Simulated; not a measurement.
# What HF and r²SCAN cost for C3H3F2Li

C3H3F2Li has 9 atoms, and is taken here as neutral and with spin multiplicity 1. A run at the r²SCAN-D4/def2-SVP level (94 basis functions) took 1.6 s, on 2 threads of an Arm Neoverse V1.

Neighbour distances include: C–C 1.25 to 1.34 Å, Li–F 1.62 Å, Li–C 2.05 Å, F–H 0.99 Å. No bond of normal length joins C3H2FLi and HF, which come within 1.40 Å. Single points, computed with an electronic-structure code. Each run used 2 threads of an Arm Neoverse V1.

| Method | Basis | Energy (hartree) | Wall time | Notes |
| --- | --- | --- | --- | --- |
| r²SCAN-D4 | def2-SVP (94 functions) | −322.84264 | 1.6 s | no search from other starts |
| HF | STO-3G (33 functions) | −317.15845 | 0.22 s |  |

No cost ratio is given, since the runs differ in settings.

The r²SCAN-D4/def2-SVP run was launched with `dft run input.yaml --threads 2 --pin off --max-ram 4350MiB --events-out events.jsonl --progress --plain --runs-dir runs`.

Each time is the wall time of a single run on a host shared with other jobs, which makes it rough. The times of the program are those of a development build of December 2026. Unless noted, its times include a search for a lower state from other starts. Results belong to these settings; their convergence is not shown here.
